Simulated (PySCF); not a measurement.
# What mPW1PW91 and PBE0 cost for C4H9Cl3SeSi

C4H9Cl3SeSi (SMILES CCCC[Se][Si](Cl)(Cl)Cl) has 18 atoms, and is taken here as neutral and with spin multiplicity 1. An NMR calculation at the PBE0/6-31G* level (178 basis functions) finished in 38 s in PySCF, on 1 thread of an Arm Neoverse V1. Every run below took under a minute.

Neighbour distances include: Si–Se 2.27 Å, C–Se 2.00 Å, Si–Cl 2.01 to 2.03 Å, C–C 1.52 to 1.53 Å. NMR calculations, computed with PySCF 2.14.0 (with in-house routines). Settings: 6-31G* (178 functions); density fitting. Each one ran with 1 thread of an Arm Neoverse V1.

| Method | Mean C shielding (ppm) | Mean H shielding (ppm) | HOMO–LUMO gap (eV) | Wall time |
| --- | --- | --- | --- | --- |
| PBE0 | 169.2 | 30.59 | 6.35 | 38 s |
| mPW1PW91 | 168.8 | 30.63 | 6.36 | 38 s |

Times are wall-clock times, each measured once on a host shared with other jobs, which makes it rough. Results belong to these settings; their convergence is not shown here.
